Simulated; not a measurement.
# SrAl15N16 at 2 levels of theory: results, times and hardware

The system is a supercell of composition SrAl15N16 with a charge of −1 per cell. A run at the HSE06 level (32 atoms, 1×1×1 shifted k mesh) took 5.1 s, on one NVIDIA H100 GPU and 4 threads of an AMD EPYC 7R13 (Zen 3). Every run below took under ten seconds.

Cell: 32 atoms, edges of 6.228, 6.228 and 9.967 Å, angles of 90°, 90° and 120°, 10.46 Å³ per atom. Single points with forces, populations and analysis of states, computed with an electronic-structure code. Settings: a 1×1×1 shifted k mesh; no spin polarisation; symmetry off.
- r²SCAN (plane waves to 500 eV with PAW): 8.1 s on 4 threads of an AMD EPYC 7R13 (Zen 3); gap 4.85 eV, largest force 0.233 eV/Å
- HSE06 (plane waves to 420 eV with PAW): 5.1 s on one NVIDIA H100 GPU and 4 threads of an AMD EPYC 7R13 (Zen 3); gap 5.67 eV, largest force 0.179 eV/Å

No ratio is drawn from the two times, since the runs differ in hardware and settings.

The HSE06 run was launched with `dft run in.yaml --threads 4 --pin off --max-ram 42750MiB --runs-dir r --events-out ev --progress --plain --backend cuda --devices 0, --max-vram 37GiB`.

Each time is the wall time of a single run on a shared host, where other jobs can slow it. Other jobs may have used the GPU too. The times of the program are those of a development build of December 2026. Gaps lie between the cell's highest filled and lowest empty level on the k mesh. The 1×1×1 mesh is coarse, and a denser one would cost more. Results belong to these settings; their convergence is not shown here.
